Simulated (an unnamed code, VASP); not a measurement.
# Timings for WHg3N4: r²SCAN

The system is a crystal of composition WHg3N4. A relaxation of cell and atoms at the r²SCAN+rVV10 level (8 atoms, 8×6×4 k mesh) took 91 s in the unnamed code, on 4 threads of an Arm Neoverse V1.

Starting cell: 8 atoms, space group Pmmm, edges of 3.169, 3.912 and 9.211 Å, angles of 90°, 14.27 Å³ per atom. Relaxation of cell and atoms, run with the unnamed code. Further output: fields on a grid. Settings: plane waves to 500 eV with PAW; an 8×6×4 k mesh; no spin polarisation. r²SCAN+rVV10 took 91 s on 4 threads of an Arm Neoverse V1. Result: relaxed volume 14.29 Å³/atom, no gap.

The cell is the same as at the start above. Single point with forces and stress, computed with VASP 6.6.1. Settings: plane waves to 600 eV with PAW (Hg, N, W_sv); a 6×4×4 k mesh; no spin polarisation; PBEsol. Result: no gap, pressure 1.6 GPa, largest force 0.055 eV/Å.

The r²SCAN+rVV10 run was launched with `dft run input.yaml --threads 4 --pin off --max-ram 4608MiB --backend cpu --events-out ev --progress --plain --runs-dir out`.

Times are wall-clock times, each measured once on a shared host, where other jobs can slow it. The times of the unnamed code are those of a development build of December 2026. The results hold for the settings shown, and need not be converged.
